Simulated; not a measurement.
# PtO2 at 10 levels of theory: results, times and hardware

PtO2 has 3 atoms, and is taken here as neutral and with spin multiplicity 5, which need not be its ground state. A run at the CCSD(T)/def2-TZVPP level (118 basis functions) took 17 s, on 4 threads of an Arm Neoverse V1, building on an earlier run. Every run below took under a minute.

Neighbour distances: Pt–O 1.84 Å. Single points, computed with an electronic-structure code. Settings: unrestricted; no search from other starts; core potential; started from an earlier run. Each run used 4 threads of an Arm Neoverse V1.

| Method | Basis | Energy (hartree) | Correlation energy (hartree) | Wall time | Notes |
| --- | --- | --- | --- | --- | --- |
| PBE-D4 | def2-TZVP (102 functions) | −269.61770 | – | 1.3 s |  |
| revPBE-D4 | def2-TZVP (102 functions) | −269.77016 | – | 1.3 s |  |
| B97M-V | def2-TZVP (102 functions) | −269.63704 | – | 4.2 s |  |
| r²SCAN-D4 | def2-TZVP (102 functions) | −269.69637 | – | 2.9 s |  |
| BHLYP-D4 | def2-TZVP (102 functions) | −269.45995 | – | 3.7 s |  |
| HSE06-D4 | def2-TZVP (102 functions) | −269.51946 | – | 1.7 s |  |
| LC-ωPBE | def2-TZVP (102 functions) | −269.59874 | – | 3.7 s |  |
| MP2 | def2-TZVP (102 functions) | −268.87594 | −0.79876 | 1.0 s | 2 frozen orbitals |
| RPA@PBE | def2-TZVP (102 functions) | −269.25273 | −1.30658 | 2.1 s | 2 frozen orbitals |
| CCSD(T) | def2-TZVPP (118 functions) | −269.09765 | −1.01606 | 17 s | 2 frozen orbitals |

No ratio to PBE-D4/def2-TZVP is drawn for the higher levels, because of different settings or a start from an earlier run. The T1 diagnostic reaches 0.077, so coupled cluster is less dependable here than usual.

The CCSD(T)/def2-TZVPP run was launched with `dft run in.yaml --threads 4 --pin off --events-out ev --progress --plain --max-ram 3916MiB`.

Each time is the wall time of a single run on a shared host, where other jobs can slow it. The times of the program are those of a development build of December 2026. Results belong to these settings; their convergence is not shown here.
